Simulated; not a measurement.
# YGa31As32: results and run times by method

The system is a supercell of composition YGa31As32 with a charge of +1 per cell. A run at the HSE06 level (64 atoms, 1×1×1 shifted k mesh) finished in 95 s, on one NVIDIA GB200 GPU and 8 threads of an Arm Neoverse V2.

Cell: 64 atoms, edges of 11.320 Å, angles of 90°, 22.67 Å³ per atom. Single point with forces, populations and analysis of states, computed with an electronic-structure code. Settings: plane waves to 420 eV with PAW; a 1×1×1 shifted k mesh; spin-polarised; symmetry off. HSE06 took 95 s on one NVIDIA GB200 GPU and 8 threads of an Arm Neoverse V2. Result: largest force 0.133 eV/Å.

At one k point in this cell, the results of HSE06 may be off.

Starting cell: 64 atoms, edges of 11.320 Å, angles of 90°, 22.67 Å³ per atom. Its atoms' positions may differ from those above. Relaxation of the atoms, computed with an electronic-structure code. Further output: populations. Settings: plane waves to 420 eV with PAW; a 1×1×1 shifted k mesh; spin-polarised; symmetry off. PBEsol took 23 s on one NVIDIA GB200 GPU and 8 threads of an Arm Neoverse V2. Result: gap 0.04 eV, net moment 0.78 μB.

The HSE06 run was launched with `dft run in.yaml --threads 8 --pin off --max-ram 118750MiB --runs-dir r --events-out ev --progress --plain --backend cuda --devices 0, --max-vram 170GiB`.

Each time is the wall time of a single run on a shared host, where other jobs can slow it. Other jobs may have used the GPU too. The program was a development build of December 2026, and later builds may differ in speed. With spin, its times can include a search for a lower state. Gaps lie between the cell's highest filled and lowest empty level on the k mesh. Results belong to these settings; their convergence is not shown here.
